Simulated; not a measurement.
# How long does CCSD(T) take for C8H4Hf?

C8H4Hf (SMILES C#[C][Hf]([C]#C)([C]#C)[C]#C) has 13 atoms, and is taken here as neutral and with spin multiplicity 1. A run at the CCSD(T)/def2-TZVPP level (360 basis functions) took 31 s, on one NVIDIA H100 GPU and 2 threads of an AMD EPYC 7R13 (Zen 3). Every run below took under a minute.

Neighbour distances: Hf–C 2.17 Å, C–C 1.22 Å, C–H 1.07 Å. Single points, run with an electronic-structure code. Settings: core potential. Each run used one NVIDIA H100 GPU and 2 threads of an AMD EPYC 7R13 (Zen 3).

| Method | Basis | Energy (hartree) | Correlation energy (hartree) | HOMO–LUMO gap (eV) | Wall time | Notes |
| --- | --- | --- | --- | --- | --- | --- |
| BLYP-D4 | def2-TZVPP (360 functions) | −355.08221 | – | 3.79 | 7.0 s |  |
| revPBE-D4 | def2-TZVPP (360 functions) | −355.16867 | – | 3.85 | 4.1 s |  |
| B97M-V | def2-TZVPP (360 functions) | −355.19624 | – | 4.23 | 9.5 s |  |
| r²SCAN-D4 | def2-TZVPP (360 functions) | −355.00409 | – | 4.21 | 7.0 s | also forces |
| HSE06-D4 | def2-TZVPP (360 functions) | −354.74776 | – | 5.00 | 9.0 s |  |
| PBE0-D4 | def2-TZVPP (360 functions) | −354.76645 | – | 5.76 | 6.0 s |  |
| ωB97X-V | def2-TZVPP (360 functions) | −355.04078 | – | 10.18 | 9.0 s |  |
| PBE-QIDH | def2-TZVPP (360 functions) | −354.62482 | – | – | 9.5 s | 8 frozen orbitals |
| MP2 | def2-QZVPP (657 functions) | −354.31190 | −1.61601 | – | 9.5 s | 8 frozen orbitals |
| RPA@PBE | def2-TZVPP (360 functions) | −354.92307 | −2.33702 | – | 6.0 s | 8 frozen orbitals |
| CCSD(T) | def2-TZVPP (360 functions) | −354.28376 | −1.60028 | – | 31 s | 8 frozen orbitals |

No ratio to BLYP-D4/def2-TZVPP is drawn for the higher levels, because of different settings or a GPU on a shared host.

The CCSD(T)/def2-TZVPP run was launched with `dft run in.yaml --threads 2 --pin off --events-out ev --progress --plain --max-ram 32768MiB --backend cuda --devices 0, --max-vram 18GiB`.

Each time is the wall time of a single run on a host shared with other jobs, which makes it rough. Other jobs may have used the GPU too. The times of the program are those of a development build of December 2026. Unless noted, its times include a search for a lower state from other starts. The results hold for the settings shown, and need not be converged.
